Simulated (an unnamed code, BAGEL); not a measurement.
# How long does PBE0 take for C5H8?

C5H8 has 13 atoms, and is taken here with a charge of +2 and with spin multiplicity 1. A run at the PBE0/def2-TZVPD level (257 basis functions) needed 5.1 s in the unnamed code, on 2 threads of an Arm Neoverse V1.

Neighbour distances: C–C 1.40 to 1.47 Å, C–H 1.10 to 1.12 Å. Single point, run with the unnamed code. Settings: def2-TZVPD (257 functions). PBE0 took 5.1 s on 2 threads of an Arm Neoverse V1. Result: energy −194.28588 hartree.

Another geometry was used too. Neighbour distances: C–C 1.33 to 1.49 Å, C–H 1.08 to 1.09 Å. Single point, computed with BAGEL 1.2.2. Settings: 6-31G* (86 functions); density fitting with svp-jkfit. HF took 1.8 s on 1 thread of an Intel Xeon at 2.3 GHz. Result: energy −193.14954 hartree, HOMO–LUMO gap 9.40 eV.

The PBE0/def2-TZVPD run was launched with `dft run input.yaml --threads 2 --pin off --max-ram 4350MiB --events-out events.jsonl --progress --plain --runs-dir runs`.

Each time is the wall time of a single run on a host shared with other jobs, which makes it rough. The times of the unnamed code are those of a development build of December 2026. Unless noted, its times include a search for a lower state from other starts. Results belong to these settings; their convergence is not shown here.
